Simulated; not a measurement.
# The cost of calculations on C4Cl4Cu4O4

C4Cl4Cu4O4 has 16 atoms, and is taken here as neutral and with spin multiplicity 3, which need not be its ground state. A run at the PBE0-D4/def2-TZVP level (576 basis functions) finished in 90 s, on one NVIDIA H100 GPU and 2 threads of an AMD EPYC 7R13 (Zen 3). Every run below took under five minutes.

Neighbour distances: Cu–Cu 3.15 Å, Cu–Cl 2.40 Å, Cu–C 1.81 Å, C–O 1.14 Å. Single points, computed with an electronic-structure code. Settings: def2-TZVP (576 functions); unrestricted; no search from other starts; density fitting. Each one ran with one NVIDIA H100 GPU and 2 threads of an AMD EPYC 7R13 (Zen 3).
- PBE-D4 (started from an earlier run): 83 s; energy −8854.62132 hartree
- r²SCAN-D4 (started from an earlier run): 51 s; energy −8856.42402 hartree
- PBE0-D4: 90 s; energy −8854.67854 hartree

No ratio to PBE-D4 is drawn for r²SCAN-D4 or PBE0-D4, because of different settings or a start from an earlier run.

The PBE0-D4 run was launched with `dft run in.yaml --threads 2 --pin off --events-out ev --progress --plain --max-ram 32768MiB --backend cuda --devices 0, --max-vram 18GiB`.

Times are wall-clock times, each measured once on a host shared with other jobs, which makes it rough. Other jobs may have used the GPU too. The times of the program are those of a development build of December 2026. The results hold for the settings shown, and need not be converged.
